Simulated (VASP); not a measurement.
# What PBE and r²SCAN cost for AlC

The system is a crystal of composition AlC. A run at the r²SCAN level (2 atoms, 9×9×9 k mesh) needed 23 s in VASP, with 1 MPI rank on an Intel Xeon 6975P-C (Granite Rapids).

Starting cell: 2 atoms, space group F-43m, edges of 3.201 Å, angles of 60°, 11.60 Å³ per atom. Relaxation of cell and atoms, computed with VASP 6.6.1. Settings: plane waves to 600 eV with PAW (Al, C); an 8×8×8 k mesh; no spin polarisation. PBE took 9.8 s with 1 MPI rank on an Intel Xeon Platinum 8488C (Sapphire Rapids). Result: relaxed volume 12.62 Å³/atom, no gap.

Another cell: 2 atoms, space group F-43m, edges of 3.344 Å, angles of 60°, 13.22 Å³ per atom. Single point, computed with VASP 6.6.1. Settings: plane waves to 660 eV with PAW (Al, C); a 9×9×9 k mesh; no spin polarisation. r²SCAN took 23 s with 1 MPI rank on an Intel Xeon 6975P-C (Granite Rapids). Result: no gap, pressure −8.3 GPa.

The time of r²SCAN includes a first step with PBE, which took 4.6 s.

Each step of the r²SCAN run was launched with `mpirun -np 1 vasp_std > vasp.out`.

Times are wall-clock times, each measured once on a shared host, where other jobs can slow it. Results belong to these settings; their convergence is not shown here.
